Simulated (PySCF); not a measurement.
Timings for C6H6BrF: WP04 and PBE0

C6H6BrF (SMILES C=CC(F)=C(Br)C=C) has 14 atoms, and is taken here as neutral and with spin multiplicity 1. A run at the PBE0/def2-SVP level (160 basis functions) finished in 11 s in PySCF, on 1 thread of an Arm Neoverse V1.

Neighbour distances: C–Br 1.91 Å, C–F 1.35 Å, C–C 1.33 to 1.45 Å, C–H 1.08 Å. NMR calculation, computed with PySCF 2.14.0 (with in-house routines). Settings: pcSseg-1 (190 functions); density fitting; continuum solvent, dimethylsulfoxide. WP04 took 29 s on 1 thread of an Arm Neoverse V1. Result: mean C shielding 36.6 ppm, mean H shielding 26.01 ppm, HOMO–LUMO gap 4.02 eV.

The geometry is the same as above. Single point, computed with PySCF 2.14.0 (with in-house routines). Settings: def2-SVP (160 functions); density fitting; continuum solvent, dimethylsulfoxide. PBE0 took 11 s on 1 thread of an Arm Neoverse V1. Result: energy −2904.95212 hartree, HOMO–LUMO gap 4.94 eV, dipole 3.34 D.

Each time is the wall time of a single run on a host shared with other jobs, which makes it rough. The results hold for the settings shown, and need not be converged.
